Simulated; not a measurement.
What PBE and PBE0 cost for C11H39O20Sn12

C11H39O20Sn12 has 82 atoms, and is taken here with a charge of +2 and with spin multiplicity 2. A run at the PBE0-D4/def2-SVP level (941 basis functions) needed 23 s, on one NVIDIA H100 GPU and 11 threads of an AMD EPYC 7R13 (Zen 3), building on an earlier run. Every run below took under a minute.

Neighbour distances include: Sn–Sn 3.00 to 3.44 Å, Sn–O 2.06 to 2.53 Å, Sn–C 2.12 to 2.13 Å, O–H 0.97 Å. Single points, computed with an electronic-structure code. Settings: def2-SVP (941 functions); unrestricted; no search from other starts; density fitting; core potential; started from an earlier run. Hardware for each run: one NVIDIA H100 GPU and 11 threads of an AMD EPYC 7R13 (Zen 3).

Method     Energy (hartree)  Wall time  Notes
PBE-D4     −4515.67664       9.5 s
r²SCAN-D4  −4517.80794       11 s
HF         −4495.57750       20 s       also forces
PBE0-D4    −4515.81314       23 s       also forces

No ratio to PBE-D4 is drawn for r²SCAN-D4 or PBE0-D4, because of different settings or a start from an earlier run.

The PBE0-D4 run was launched with:
    dft run in.yaml --threads 11 --pin off --events-out ev --progress --plain --max-ram 174080MiB --backend cuda --devices 0, --max-vram 75GiB

Times are wall-clock times, each measured once on a host shared with other jobs, which makes it rough. The times of the program are those of a development build of December 2026. The results hold for the settings shown, and need not be converged.
